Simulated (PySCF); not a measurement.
# How long does CAM-B3LYP take for LuI2?

LuI2 has 3 atoms, and is taken here with a charge of +1 and with spin multiplicity 1. A run at the CAM-B3LYP level (85 basis functions) needed 8.0 s in PySCF, on 2 threads of an Intel Xeon Platinum 8259CL (Cascade Lake), building on an earlier run. Every run below took under ten seconds.

Neighbour distances: Lu–I 2.68 Å. Single points with forces, run with PySCF 2.14.0. Settings: Lu lcecp-1-SVP with ECP60, I def2-SVP with ECP28 (85 functions); density fitting; 14 f electrons in the core, outside the multiplicity; started from an earlier run. Each run used 2 threads of an Intel Xeon Platinum 8259CL (Cascade Lake).

| Method | Energy (hartree) | HOMO–LUMO gap (eV) | Wall time |
| --- | --- | --- | --- |
| M06-L | −635.60865 | 3.39 | 8.6 s |
| CAM-B3LYP | −635.22866 | 5.92 | 8.0 s |

No ratio is drawn from the two times, because of a start from an earlier run.

The CAM-B3LYP run was launched with `OMP_NUM_THREADS=2 python run.py`.

Each time is the wall time of a single run on a shared host, where other jobs can slow it. The results hold for the settings shown, and need not be converged.
